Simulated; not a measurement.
# Ca8O8: results and run times by method

Ca8O8 has 16 atoms, and is taken here as neutral and with spin multiplicity 3, which need not be its ground state. A run at the B97M-V/def2-SVP level (304 basis functions) needed 1.7 min, on 4 threads of an AMD EPYC 7B13 (Zen 3). Every run below took under five minutes.

Neighbour distances: Ca–Ca 3.11 to 3.34 Å, Ca–O 2.15 to 2.30 Å. Single points, run with an electronic-structure code. Settings: def2-SVP (304 functions); unrestricted; no search from other starts. Hardware for each run: 4 threads of an AMD EPYC 7B13 (Zen 3).
- PBE-D4: 62 s; energy −6020.04038 hartree
- B97M-V (also forces): 1.7 min; energy −6020.82052 hartree

No cost ratio is given, since the runs differ in settings.

The B97M-V run was launched with `dft run in.yaml --threads 4 --pin off --events-out ev --progress --plain --max-ram 6963MiB`.

Times are wall-clock times, each measured once on a shared host, where other jobs can slow it. The program was a development build of December 2026, and later builds may differ in speed. Results belong to these settings; their convergence is not shown here.
